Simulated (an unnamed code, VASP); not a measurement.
# SnO2: results and run times by method

The system is a crystal of composition SnO2. A run at the r²SCAN level (6 atoms, 6×6×9 k mesh) took 24 s in the unnamed code, on 1 thread of an Intel Xeon at 2.3 GHz.

Starting cell: 3 atoms, space group Cmmm, edges of 3.779, 3.779 and 3.938 Å, angles of 90°, 90° and 107.8°, 17.85 Å³ per atom. Relaxation of cell and atoms, computed with VASP 6.6.1. Settings: plane waves to 600 eV with PAW (O, Sn_d); a 14×14×12 k mesh; no spin polarisation; PBE-D3(BJ). Result: relaxed volume 17.81 Å³/atom, no gap.

Another cell: 6 atoms, edges of 4.760, 4.760 and 3.201 Å, angles of 90°, 12.09 Å³ per atom. Single point with forces, stress and fields on a grid, run with the unnamed code. Settings: plane waves to 560 eV with PAW; a 6×6×9 k mesh; no spin polarisation. r²SCAN took 24 s on 1 thread of an Intel Xeon at 2.3 GHz. Result: gap 1.75 eV, pressure 0.3 GPa, largest force 1.036 eV/Å.

The forces show that the atoms are well away from equilibrium.

The r²SCAN run was launched with `dft run input.yaml --threads 1 --pin off --max-ram 2867MiB --backend cpu --events-out ev --progress --plain --runs-dir out`.

Each time is the wall time of a single run on a host shared with other jobs, which makes it rough. The times of the unnamed code are those of a development build of December 2026. Gaps are read on the k mesh, which can miss the band edges. Results belong to these settings; their convergence is not shown here.
